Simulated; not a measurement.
GaAlSiH4 at 2 levels of theory: results, times and hardware

GaAlSiH4 has 7 atoms, and is taken here as neutral and with spin multiplicity 1. A run at the r²SCAN-D4/def2-SVP level (88 basis functions) finished in 5.1 s, on 1 thread of an Arm Neoverse N1. Every run below took under ten seconds.

Neighbour distances: Ga–Al 2.63 Å, Al–Si 2.34 Å, Si–H 1.54 Å, Al–H 1.79 to 1.82 Å. Single points, run with an electronic-structure code. Hardware for each run: 1 thread of an Arm Neoverse N1.

Method     Basis                    Energy (hartree)  HOMO–LUMO gap (eV)  Wall time  Notes
r²SCAN-D4  def2-SVP (88 functions)  −2458.61286       1.63                5.1 s      no search from other starts
HF         STO-3G (40 functions)    −2427.54522       –                   2.4 s

No cost ratio is given, since the runs differ in settings.

The r²SCAN-D4/def2-SVP run was launched with:
    dft run input.yaml --threads 1 --pin off --max-ram 2610MiB --events-out events.jsonl --progress --plain --runs-dir runs

Each time is the wall time of a single run on a shared host, where other jobs can slow it. The program was a development build of December 2026, and later builds may differ in speed. Unless noted, its times include a search for a lower state from other starts. Results belong to these settings; their convergence is not shown here.
